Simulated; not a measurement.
# C3H8OS: results and run times by method

C3H8OS has 13 atoms, and is taken here with a charge of −1 and with spin multiplicity 2. A run at the PBE0-D3(BJ)/pcseg-2 level (266 basis functions) needed 36 s, on 4 threads of an Intel Xeon at 2.6 GHz.

Neighbour distances include: C–S 1.82 Å, C–O 1.42 Å, C–C 1.52 Å, S–H 1.34 Å. Single points, computed with an electronic-structure code. Settings: unrestricted. Hardware for each run: 4 threads of an Intel Xeon at 2.6 GHz.

| Method | Basis | Energy (hartree) | Wall time | Notes |
| --- | --- | --- | --- | --- |
| RPBE | def2-TZVPD (269 functions) | −592.57420 | 42 s |  |
| PBE0-D3(BJ) | pcseg-2 (266 functions) | −592.23676 | 36 s | also forces |

No ratio is drawn from the two times, since the runs differ in settings.

The PBE0-D3(BJ)/pcseg-2 run was launched with `dft run in.yaml --threads 4 --pin off --events-out ev --progress --plain --max-ram 10444MiB`.

Each time is the wall time of a single run on a host shared with other jobs, which makes it rough. The times of the program are those of a development build of December 2026. Unless noted, its times include a search for a lower state from other starts. The results hold for the settings shown, and need not be converged.
